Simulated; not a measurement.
# The cost of calculations on ScN2H5O

ScN2H5O has 9 atoms, and is taken here as neutral and with spin multiplicity 1. A run at the r²SCAN-D4/def2-SVP level (98 basis functions) finished in 1.7 s, on 2 threads of an Arm Neoverse V2. Every run below took under ten seconds.

Neighbour distances include: Sc–O 2.06 Å, Sc–N 2.10 Å, N–N 1.28 Å, Sc–H 1.79 to 1.80 Å. Single points, run with an electronic-structure code. Each run used 2 threads of an Arm Neoverse V2.
- r²SCAN-D4 (def2-SVP, 98 functions; no search from other starts): 1.7 s; energy −947.99558 hartree, HOMO–LUMO gap 3.37 eV
- HF (STO-3G, 38 functions): 0.18 s; energy −936.34822 hartree

No ratio is drawn from the two times, since the runs differ in settings.

The r²SCAN-D4/def2-SVP run was launched with `dft run input.yaml --threads 2 --pin off --max-ram 5220MiB --events-out events.jsonl --progress --plain --runs-dir runs`.

Times are wall-clock times, each measured once on a host shared with other jobs, which makes it rough. The times of the program are those of a development build of December 2026. Unless noted, its times include a search for a lower state from other starts. The results hold for the settings shown, and need not be converged.
